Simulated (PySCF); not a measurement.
# The cost of calculations on C4H6O3S

C4H6O3S (SMILES C#CCCS(=O)(=O)O) has 14 atoms, and is taken here as neutral and with spin multiplicity 1. An NMR calculation at the PBE0/pcSseg-1 level (173 basis functions) finished in 23 s in PySCF, on 1 thread of an Arm Neoverse V2. Every run below took under a minute.

Neighbour distances include: S–O 1.43 to 1.63 Å, C–S 1.80 Å, C–C 1.20 to 1.52 Å, O–H 0.96 Å. NMR calculations, computed with PySCF 2.14.0 (with in-house routines). Settings: density fitting. Each run used 1 thread of an Arm Neoverse V2.
- OPBE (pcseg-1, 146 functions; also fields on a grid): 26 s; mean C shielding 139.2 ppm, mean H shielding 28.79 ppm, HOMO–LUMO gap 6.42 eV
- PBE0 (pcSseg-1, 173 functions; also field gradients and fields on a grid): 23 s; mean C shielding 126.9 ppm, mean H shielding 28.66 ppm, HOMO–LUMO gap 8.55 eV
- WP04 (aug-cc-pVDZ, 242 functions; also field gradients): 33 s; mean C shielding 135.8 ppm, mean H shielding 28.99 ppm, HOMO–LUMO gap 7.34 eV

No ratio to OPBE/pcseg-1 is drawn for PBE0/pcSseg-1 or WP04/aug-cc-pVDZ, since the runs differ in settings.

Times are wall-clock times, each measured once on a shared host, where other jobs can slow it. Results belong to these settings; their convergence is not shown here.
